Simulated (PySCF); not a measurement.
# Timings for C5H7ClO: ωB97X-D and PBE0

C5H7ClO (SMILES CC(C)C(Cl)=C=O) has 14 atoms, and is taken here as neutral and with spin multiplicity 1. An NMR calculation at the PBE0/pcSseg-1 level (161 basis functions) finished in 16 s in PySCF, on 1 thread of an Intel Xeon Platinum 8488C (Sapphire Rapids). Every run below took under a minute.

Neighbour distances: C–Cl 1.75 Å, C–O 1.17 Å, C–C 1.30 to 1.53 Å, C–H 1.09 to 1.10 Å. NMR calculations, run with PySCF 2.14.0 (with in-house routines). Settings: density fitting. Each one ran with 1 thread of an Intel Xeon Platinum 8488C (Sapphire Rapids).

| Method | Basis | Mean C shielding (ppm) | Mean H shielding (ppm) | HOMO–LUMO gap (eV) | Wall time | Notes |
| --- | --- | --- | --- | --- | --- | --- |
| PBE0 | pcSseg-1 (161 functions) | 113.7 | 30.27 | 4.79 | 16 s |  |
| ωB97X-D | MINI (46 functions) | 165.9 | 29.35 | 8.21 | 5.1 s | also field gradients |

No cost ratio is given, since the runs differ in settings.

Times are wall-clock times, each measured once on a shared host, where other jobs can slow it. The results hold for the settings shown, and need not be converged.
